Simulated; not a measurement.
# N2H3O: results and run times by method

N2H3O (SMILES N[N]O) has 6 atoms, and is taken here as neutral and with spin multiplicity 2. A run at the CCSD(T)/def2-TZVP level (111 basis functions) finished in 42 s, on 1 thread of an Arm Neoverse V1. Every run below took under a minute.

Neighbour distances: N–O 1.37 Å, N–N 1.35 Å, O–H 0.96 Å, N–H 1.02 Å. Single points, computed with an electronic-structure code. Settings: unrestricted. Each run used 1 thread of an Arm Neoverse V1.
- PBE0 (def2-TZVPD, 141 functions; also forces): 4.5 s; energy −186.30201 hartree, dipole 1.18 D
- CCSD(T) (def2-TZVP, 111 functions; 3 frozen orbitals): 42 s; energy −186.15023 hartree, correlation energy −0.66768 hartree

No ratio is drawn from the two times, since the runs differ in settings.

Another geometry was used too. Neighbour distances: N–O 1.36 Å, N–N 1.35 Å, O–H 0.97 Å, N–H 1.01 to 1.02 Å. Single point, computed with an electronic-structure code. Settings: def2-SVP (57 functions); unrestricted; no search from other starts. r²SCAN-D4 took 1.8 s on 1 thread of an Arm Neoverse V1. Result: energy −186.16828 hartree.

The CCSD(T)/def2-TZVP run was launched with `dft run input.yaml --threads 1 --pin off --max-ram 2610MiB --events-out events.jsonl --progress --plain --runs-dir runs`.

Times are wall-clock times, each measured once on a host shared with other jobs, which makes it rough. The program was a development build of December 2026, and later builds may differ in speed. Unless noted, its times include a search for a lower state from other starts. The results hold for the settings shown, and need not be converged.
